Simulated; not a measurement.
# Timings for PbBi12O20: PBE and r²SCAN

The system is a periodic cell of composition PbBi12O20. A run at the r²SCAN level (33 atoms, 3×3×3 k mesh) finished in 3.0 min, on 1 thread of an Arm Neoverse V1. Every run below took under five minutes.

Cell: 33 atoms, space group I23, edges of 8.913 Å, angles of 109.5°, 16.52 Å³ per atom. Single points with forces, stress, populations and field gradients, run with an electronic-structure code. Settings: a 3×3×3 k mesh; no spin polarisation. Each one ran with 1 thread of an Arm Neoverse V1.

| Method | Basis | Gap (eV) | Pressure (GPa) | Largest force (eV/Å) | Wall time | Notes |
| --- | --- | --- | --- | --- | --- | --- |
| PBE | PAW, 420 eV | 1.69 | 2.4 | 0.011 | 96 s |  |
| r²SCAN | PAW, 500 eV | 2.00 | −1.9 | 0.455 | 3.0 min | also fields on a grid |

No cost ratio is given, since the runs differ in settings.

The r²SCAN run was launched with `dft run input.yaml --threads 1 --pin off --max-ram 3072MiB --backend cpu --events-out ev --progress --plain --runs-dir out`.

Each time is the wall time of a single run on a shared host, where other jobs can slow it. The times of the program are those of a development build of December 2026. Gaps are read on the k mesh, which can miss the band edges. The results hold for the settings shown, and need not be converged.
